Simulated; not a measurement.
# Timings for IrRhO3: PBE and r²SCAN

The system is a crystal of composition IrRhO3. A run at the r²SCAN level (5 atoms, 12×12×12 k mesh) needed 2.4 min, on 1 thread of an Intel Xeon Platinum 8259CL (Cascade Lake).

Starting cell: 5 atoms, space group R3m, edges of 3.895 Å, angles of 93.1°, 11.77 Å³ per atom. Relaxation of cell and atoms, run with an electronic-structure code. Further output: populations. Settings: plane waves to 420 eV with PAW; a 6×6×6 k mesh; spin-polarised. PBE took 9.9 min on 1 thread of an Intel Xeon Platinum 8259CL (Cascade Lake). Result: relaxed volume 18.08 Å³/atom, gap 0.51 eV.

Another cell: 5 atoms, space group R3m, edges of 4.712 Å, angles of 75.3°, 19.18 Å³ per atom. Single point with forces and stress, computed with an electronic-structure code. Settings: plane waves to 500 eV with PAW; a 12×12×12 k mesh; no spin polarisation. r²SCAN took 2.4 min on 1 thread of an Intel Xeon Platinum 8259CL (Cascade Lake). Result: gap 0.73 eV, pressure −3.4 GPa, largest force 0.230 eV/Å.

The r²SCAN run was launched with `dft run input.yaml --threads 1 --pin off --max-ram 2560MiB --backend cpu --events-out ev --progress --plain --runs-dir out`.

Each time is the wall time of a single run on a shared host, where other jobs can slow it. The times of the program are those of a development build of December 2026. Gaps are read on the k mesh, which can miss the band edges. Some runs may not have reached the lowest state. The results hold for the settings shown, and need not be converged.
